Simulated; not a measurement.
# What HF and r²SCAN cost for BPNH2F

BPNH2F (SMILES F[BH-]1[NH+]=P1) has 6 atoms, and is taken here as neutral and with spin multiplicity 1. A run at the r²SCAN-D4/def2-SVP level (70 basis functions) finished in 3.6 s, on 1 thread of an AMD EPYC (Zen 3). Every run below took under ten seconds.

Neighbour distances include: P–N 1.60 Å, B–P 1.99 Å, B–F 1.36 Å, B–N 1.50 Å. Single points, run with an electronic-structure code. Hardware for each run: 1 thread of an AMD EPYC (Zen 3).
- r²SCAN-D4 (def2-SVP, 70 functions; no search from other starts): 3.6 s; energy −521.65899 hartree, HOMO–LUMO gap 1.72 eV
- HF (STO-3G, 26 functions): 0.46 s; energy −514.23408 hartree

No cost ratio is given, since the runs differ in settings.

The r²SCAN-D4/def2-SVP run was launched with `dft run input.yaml --threads 1 --pin off --max-ram 2610MiB --events-out events.jsonl --progress --plain --runs-dir runs`.

Each time is the wall time of a single run on a shared host, where other jobs can slow it. The times of the program are those of a development build of December 2026. Unless noted, its times include a search for a lower state from other starts. Results belong to these settings; their convergence is not shown here.
